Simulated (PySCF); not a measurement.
# Timings for C6H11F: BLYP and PBE0

C6H11F (SMILES C=CCCC(C)F) has 18 atoms, and is taken here as neutral and with spin multiplicity 1. An NMR calculation at the PBE0/pcSseg-1 level (174 basis functions) finished in 20 s in PySCF, on 1 thread of an Arm Neoverse V1. Every run below took under a minute.

Neighbour distances: C–F 1.39 Å, C–C 1.32 to 1.53 Å, C–H 1.08 to 1.10 Å. NMR calculations with field gradients, computed with PySCF 2.14.0 (with in-house routines). Settings: density fitting. Each run used 1 thread of an Arm Neoverse V1.

| Method | Basis | Mean C shielding (ppm) | Mean H shielding (ppm) | HOMO–LUMO gap (eV) | Wall time | Notes |
| --- | --- | --- | --- | --- | --- | --- |
| BLYP | STO-3G (46 functions) | 169.9 | 30.71 | 5.05 | 14 s | also fields on a grid |
| PBE0 | pcSseg-1 (174 functions) | 108.8 | 28.70 | 7.94 | 20 s |  |

No ratio is drawn from the two times, since the runs differ in settings.

Times are wall-clock times, each measured once on a shared host, where other jobs can slow it. The results hold for the settings shown, and need not be converged.
